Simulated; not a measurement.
# Timings for SiH4Se2S: r²SCAN and PBE0

SiH4Se2S (SMILES S[SiH2][Se][SeH]) has 8 atoms, and is taken here as neutral and with spin multiplicity 3, which need not be its ground state. A run at the PBE0/def2-TZVPD level (239 basis functions) took 78 s, on 2 threads of an AMD EPYC (Zen 3). Every run below took under five minutes.

Neighbour distances include: Se–Se 2.35 Å, Si–Se 2.29 Å, Si–S 2.14 Å, Se–H 1.47 Å. Single point, computed with an electronic-structure code. Settings: def2-TZVPD (239 functions); unrestricted. PBE0 took 78 s on 2 threads of an AMD EPYC (Zen 3). Result: energy −5492.35337 hartree.

Another geometry was used too. Neighbour distances include: Se–Se 2.30 Å, Si–Se 2.32 Å, Si–S 2.14 Å, Se–H 1.46 Å. Single point, run with an electronic-structure code. Settings: def2-SVP (120 functions); unrestricted; no search from other starts. r²SCAN-D4 took 17 s on 2 threads of an AMD EPYC (Zen 3). Result: energy −5492.27529 hartree.

The PBE0/def2-TZVPD run was launched with `dft run input.yaml --threads 2 --pin off --max-ram 4350MiB --events-out events.jsonl --progress --plain --runs-dir runs`.

Each time is the wall time of a single run on a shared host, where other jobs can slow it. The program was a development build of December 2026, and later builds may differ in speed. Unless noted, its times include a search for a lower state from other starts. The results hold for the settings shown, and need not be converged.
